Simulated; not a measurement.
# How long does CCSD(T) take for Si3H5O?

Si3H5O (SMILES O1[SiH2][SiH][SiH2]1) has 9 atoms, and is taken here as neutral and with spin multiplicity 2. A run at the CCSD(T)/def2-SVP level (93 basis functions) finished in 6.9 s, on 2 threads of an Intel Xeon 6975P-C (Granite Rapids). Every run below took under ten seconds.

Neighbour distances: Si–Si 2.35 Å, Si–O 1.70 Å, Si–H 1.49 to 1.50 Å. Single points, run with an electronic-structure code. Settings: unrestricted. Each run used 2 threads of an Intel Xeon 6975P-C (Granite Rapids).

| Method | Basis | Energy (hartree) | Correlation energy (hartree) | Dipole (D) | Wall time | Notes |
| --- | --- | --- | --- | --- | --- | --- |
| PBE0 | def2-TZVPD (214 functions) | −946.34017 | – | 1.06 | 6.6 s | also forces |
| MP2 | def2-TZVPP (227 functions) | −945.23929 | −0.57224 | – | 4.2 s | 16 frozen orbitals |
| CCSD(T) | def2-SVP (93 functions) | −944.77324 | −0.51802 | – | 6.9 s | 16 frozen orbitals |

No ratio to PBE0/def2-TZVPD is drawn for MP2/def2-TZVPP or CCSD(T)/def2-SVP, since the runs differ in settings.

Another geometry was used too. Neighbour distances: Si–Si 2.34 Å, Si–O 1.66 Å, Si–H 1.46 to 1.49 Å. Single point, computed with an electronic-structure code. Settings: def2-SVP (93 functions); unrestricted; no search from other starts. r²SCAN-D4 took 1.6 s on 2 threads of an Intel Xeon 6975P-C (Granite Rapids). Result: energy −946.25503 hartree.

The CCSD(T)/def2-SVP run was launched with `dft run input.yaml --threads 2 --pin off --max-ram 4350MiB --events-out events.jsonl --progress --plain --runs-dir runs`.

Each time is the wall time of a single run on a shared host, where other jobs can slow it. The times of the program are those of a development build of December 2026. Unless noted, its times include a search for a lower state from other starts. Results belong to these settings; their convergence is not shown here.
